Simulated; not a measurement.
# What PBE and PBE0 cost for Zn7Se6

Zn7Se6 has 13 atoms, and is taken here with a charge of +1 and with spin multiplicity 2. A run at the PBE0-D4/def2-TZVP level (624 basis functions) finished in 16 s, on one NVIDIA H100 GPU and 2 threads of an AMD EPYC 7R13 (Zen 3), building on an earlier run. Every run below took under a minute.

Neighbour distances: Se–Se 2.39 Å, Zn–Se 2.31 to 2.61 Å, Zn–Zn 2.52 to 2.91 Å. Single points, run with an electronic-structure code. Settings: def2-TZVP (624 functions); unrestricted; no search from other starts; density fitting; started from an earlier run. Each run used one NVIDIA H100 GPU and 2 threads of an AMD EPYC 7R13 (Zen 3).

| Method | Energy (hartree) | Wall time | Notes |
| --- | --- | --- | --- |
| PBE-D4 | −26861.42011 | 13 s | also forces |
| r²SCAN-D4 | −26865.25437 | 13 s |  |
| PBE0-D4 | −26861.99680 | 16 s |  |
| r²SCANh-D4 | −26865.12607 | 16 s |  |

No ratio to PBE-D4 is drawn for r²SCAN-D4, PBE0-D4 or r²SCANh-D4, since the runs differ in settings. A busy host probably lengthened the run of PBE0-D4.

The PBE0-D4 run was launched with `dft run in.yaml --threads 2 --pin off --events-out ev --progress --plain --max-ram 32768MiB --backend cuda --devices 0, --max-vram 18GiB`.

Times are wall-clock times, each measured once on a host shared with other jobs, which makes it rough. Other jobs may have used the GPU too. The program was a development build of December 2026, and later builds may differ in speed. The results hold for the settings shown, and need not be converged.
